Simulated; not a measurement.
# The cost of calculations on BaZn2Sb2

The system is a crystal of composition BaZn2Sb2. A run at the HSE06 level (5 atoms, 6×6×2 k mesh) took 67 s, on 4 threads of an Arm Neoverse V1.

Cell: 5 atoms, space group P-3m1, edges of 4.585, 4.585 and 7.996 Å, angles of 90°, 90° and 120°, 29.11 Å³ per atom. Single points with forces and stress, run with an electronic-structure code. Settings: plane waves to 420 eV with PAW; a 6×6×2 k mesh; no spin polarisation. Hardware for each run: 4 threads of an Arm Neoverse V1.

| Method | Gap (eV) | Pressure (GPa) | Largest force (eV/Å) | Wall time |
| --- | --- | --- | --- | --- |
| PBE | none | 1.0 | 0.120 | 1.9 s |
| HSE06 | 0.18 | 0.4 | 0.132 | 67 s |

On like hardware and at like settings, HSE06 took about 36 times as long as PBE. HSE06 gives a gap of 0.18 eV where PBE gives none.

Starting cell: 5 atoms, space group P-3m1, edges of 4.608, 4.608 and 7.745 Å, angles of 90°, 90° and 120°, 28.49 Å³ per atom. Relaxation of cell and atoms, run with an electronic-structure code. Settings: plane waves to 500 eV with PAW; a 6×6×4 k mesh; no spin polarisation. r²SCAN took 80 s on 1 thread of a virtual AMD Turin (Zen 5). Result: relaxed volume 29.06 Å³/atom, no gap.

The HSE06 run was launched with `dft run input.yaml --threads 4 --pin off --max-ram 4608MiB --backend cpu --events-out ev --progress --plain --runs-dir out`.

Times are wall-clock times, each measured once on a shared host, where other jobs can slow it. The times of the program are those of a development build of December 2026. Gaps are read on the k mesh, which can miss the band edges. The results hold for the settings shown, and need not be converged.
